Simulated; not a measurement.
# C2H6Cr: results and run times by method

C2H6Cr has 9 atoms, and is taken here as neutral and with spin multiplicity 5, which need not be its ground state. A run at the CCSD(T)/def2-TZVP level (143 basis functions) finished in 51 s, on 2 threads of an Intel Xeon 6975P-C (Granite Rapids), building on an earlier run. Every run below took under a minute.

Neighbour distances: Cr–C 2.02 Å, C–H 1.10 to 1.11 Å. Single points, run with an electronic-structure code. Settings: def2-TZVP (143 functions); unrestricted; no search from other starts; started from an earlier run. Each one ran with 2 threads of an Intel Xeon 6975P-C (Granite Rapids).

| Method | Energy (hartree) | Correlation energy (hartree) | Dipole (D) | Wall time | Notes |
| --- | --- | --- | --- | --- | --- |
| LDA | −1121.24940 | – | – | 1.6 s |  |
| PBE-D4 | −1123.94016 | – | – | 3.3 s |  |
| B97M-V | −1124.03163 | – | – | 9.0 s |  |
| r²SCAN-D4 | −1124.21035 | – | 1.83 | 6.0 s | also forces |
| HF | −1122.52523 | – | – | 3.7 s |  |
| B3LYP-D4 | −1124.31751 | – | – | 3.9 s |  |
| HSE06-D4 | −1123.95372 | – | – | 3.8 s |  |
| ωB97M-V | −1124.14126 | – | – | 10 s |  |
| B2PLYP | −1123.98701 | – | – | 6.5 s | 7 frozen orbitals |
| RPA@PBE | −1123.65744 | −1.21300 | – | 4.6 s | 7 frozen orbitals |
| CCSD(T) | −1123.31718 | −0.79194 | – | 51 s | 7 frozen orbitals |

No ratio to PBE-D4 is drawn for the higher levels, because of different settings or a start from an earlier run.

The CCSD(T) run was launched with `dft run in.yaml --threads 2 --pin off --events-out ev --progress --plain --max-ram 4352MiB`.

Each time is the wall time of a single run on a host shared with other jobs, which makes it rough. The program was a development build of December 2026, and later builds may differ in speed. The results hold for the settings shown, and need not be converged.
